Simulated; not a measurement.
# Timings for C2H4B2: LDA, CCSD(T) and more

C2H4B2 (SMILES BB1C=C1) has 8 atoms, and is taken here as neutral and with spin multiplicity 1. A run at the CCSD(T)/def2-TZVPP level (180 basis functions) took 28 s, on 2 threads of an Arm Neoverse V2. Every run below took under a minute.

Neighbour distances include: C–C 1.33 Å, B–C 1.49 Å, B–B 1.63 Å, C–H 1.08 Å. Single points, computed with an electronic-structure code. Each one ran with 2 threads of an Arm Neoverse V2.

| Method | Basis | Energy (hartree) | Correlation energy (hartree) | HOMO–LUMO gap (eV) | Dipole (D) | Wall time | Notes |
| --- | --- | --- | --- | --- | --- | --- | --- |
| LDA | def2-TZVPP (180 functions) | −126.95060 | – | 4.19 | – | 0.85 s |  |
| revPBE-D4 | def2-TZVPP (180 functions) | −128.24736 | – | 4.36 | – | 1.4 s |  |
| B97M-V | def2-TZVPP (180 functions) | −128.29960 | – | 4.84 | – | 7.0 s |  |
| r²SCAN-D4 | def2-TZVPP (180 functions) | −128.18260 | – | 4.87 | 1.77 | 3.4 s | also forces |
| CAM-B3LYP-D4 | def2-TZVPP (180 functions) | −128.18827 | – | 8.85 | – | 2.2 s |  |
| HSE06-D4 | def2-TZVPP (180 functions) | −128.08998 | – | 5.65 | – | 2.2 s |  |
| PBE0-D4 | def2-TZVPP (180 functions) | −128.09891 | – | 6.43 | – | 1.9 s |  |
| B2PLYP | def2-TZVPP (180 functions) | −128.14131 | – | – | – | 3.4 s | 4 frozen orbitals |
| MP2 | def2-QZVPP (348 functions) | −127.92476 | −0.52419 | – | – | 12 s | 4 frozen orbitals |
| RPA@PBE | def2-TZVPP (180 functions) | −128.21460 | −0.85422 | – | – | 3.6 s | 4 frozen orbitals |
| CCSD(T) | def2-TZVPP (180 functions) | −127.94618 | −0.55117 | – | – | 28 s | 4 frozen orbitals |

At the same numerical settings on the same kind of machine, B2PLYP/def2-TZVPP took about 2.5 times as long as revPBE-D4/def2-TZVPP, RPA@PBE/def2-TZVPP about 2.6 times and CCSD(T)/def2-TZVPP about 20 times. No ratio to revPBE-D4/def2-TZVPP is drawn for r²SCAN-D4/def2-TZVPP or MP2/def2-QZVPP, since the runs differ in settings.

The CCSD(T)/def2-TZVPP run was launched with `dft run in.yaml --threads 2 --pin off --events-out ev --progress --plain --max-ram 4352MiB`.

Times are wall-clock times, each measured once on a host shared with other jobs, which makes it rough. The times of the program are those of a development build of December 2026. Unless noted, its times include a search for a lower state from other starts. Results belong to these settings; their convergence is not shown here.
